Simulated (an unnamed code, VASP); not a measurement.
# MgWRu2 at 2 levels of theory: results, times and hardware

The system is a crystal of composition MgWRu2. A relaxation of cell and atoms at the r²SCAN level (4 atoms, 14×14×14 k mesh) took 2.5 min in the unnamed code, on 1 thread of an Arm Neoverse V1.

Starting cell: 4 atoms, space group Fm-3m, edges of 4.373 Å, angles of 60°, 14.78 Å³ per atom. Relaxation of cell and atoms, run with the unnamed code. Settings: plane waves to 500 eV with PAW; a 14×14×14 k mesh; no spin polarisation. r²SCAN took 2.5 min on 1 thread of an Arm Neoverse V1. Result: relaxed volume 14.50 Å³/atom, no gap.

The cell is the same as at the start above. Single point with fields on a grid, run with VASP 6.6.1. Settings: plane waves to 600 eV with PAW (Mg, Ru_pv, W_sv); a 6×6×6 k mesh; no spin polarisation; PBE with 1 MPI rank on an Intel Xeon Platinum 8488C (Sapphire Rapids). Result: no gap, pressure 0.1 GPa.

The r²SCAN run was launched with `dft run input.yaml --threads 1 --pin off --max-ram 2560MiB --backend cpu --events-out ev --progress --plain --runs-dir out`.

Each time is the wall time of a single run on a shared host, where other jobs can slow it. The times of the unnamed code are those of a development build of December 2026. The results hold for the settings shown, and need not be converged.
